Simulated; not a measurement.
# How long does r²SCAN take for BaIn2Te4?

The system is a crystal of composition BaIn2Te4. A relaxation of cell and atoms at the r²SCAN+rVV10 level (7 atoms, 4×4×4 k mesh) finished in 1.8 min, on 2 threads of an AMD EPYC 7R13 (Zen 3). Every run below took under five minutes.

Starting cell: 7 atoms, space group I-4, edges of 7.010 Å, angles of 113.7°, 113.7° and 101.2°, 37.32 Å³ per atom. Relaxation of cell and atoms, run with an electronic-structure code. Settings: plane waves to 500 eV with PAW; a 4×4×4 k mesh; no spin polarisation. r²SCAN+rVV10 took 1.8 min on 2 threads of an AMD EPYC 7R13 (Zen 3). Result: relaxed volume 38.37 Å³/atom, gap 1.47 eV.

Starting cell: 14 atoms, space group P1, edges of 13.908, 7.035 and 7.082 Å, angles of 114.6°, 113.8° and 100.9°, 37.19 Å³ per atom. Relaxation of cell and atoms, computed with an electronic-structure code. Settings: plane waves to 420 eV with PAW; a 2×4×4 k mesh; no spin polarisation. PBEsol took 48 s on one NVIDIA H100 GPU and 2 threads of an AMD EPYC 7R13 (Zen 3). Result: relaxed volume 37.30 Å³/atom, gap 0.99 eV.

The r²SCAN+rVV10 run was launched with `dft run input.yaml --threads 2 --pin off --max-ram 20275MiB --backend cpu --events-out ev --progress --plain --runs-dir out`.

Each time is the wall time of a single run on a host shared with other jobs, which makes it rough. Other jobs may have used the GPU too. The program was a development build of December 2026, and later builds may differ in speed. Gaps are read on the k mesh, which can miss the band edges. Results belong to these settings; their convergence is not shown here.
